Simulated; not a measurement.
# Timings for GeNH5O: HF, PBE-QIDH and more

GeNH5O has 8 atoms, and is taken here with a charge of −1 and with spin multiplicity 2. A run at the PBE-QIDH/def2-SVPD level (121 basis functions) took 28 s, on 2 threads of an Arm Neoverse V1. Every run below took under a minute.

Neighbour distances include: Ge–O 1.78 Å, Ge–N 1.82 Å, Ge–H 1.54 to 1.55 Å, O–H 0.96 Å. Single points with forces, run with an electronic-structure code. Settings: unrestricted. Each run used 2 threads of an Arm Neoverse V1.

| Method | Basis | Energy (hartree) | Wall time | Notes |
| --- | --- | --- | --- | --- |
| HF | cc-pVTZ-DK (173 functions) | −2229.37345 | 41 s |  |
| LC-ωPBE | pcseg-2 (173 functions) | −2209.70810 | 25 s |  |
| PBE-QIDH | def2-SVPD (121 functions) | −2208.82105 | 28 s | 11 frozen orbitals |

No ratio to HF/cc-pVTZ-DK is drawn for LC-ωPBE/pcseg-2 or PBE-QIDH/def2-SVPD, since the runs differ in settings.

The PBE-QIDH/def2-SVPD run was launched with `dft run in.yaml --threads 2 --pin off --events-out ev --progress --plain --max-ram 4352MiB`.

Times are wall-clock times, each measured once on a host shared with other jobs, which makes it rough. The times of the program are those of a development build of December 2026. Unless noted, its times include a search for a lower state from other starts. Results belong to these settings; their convergence is not shown here.
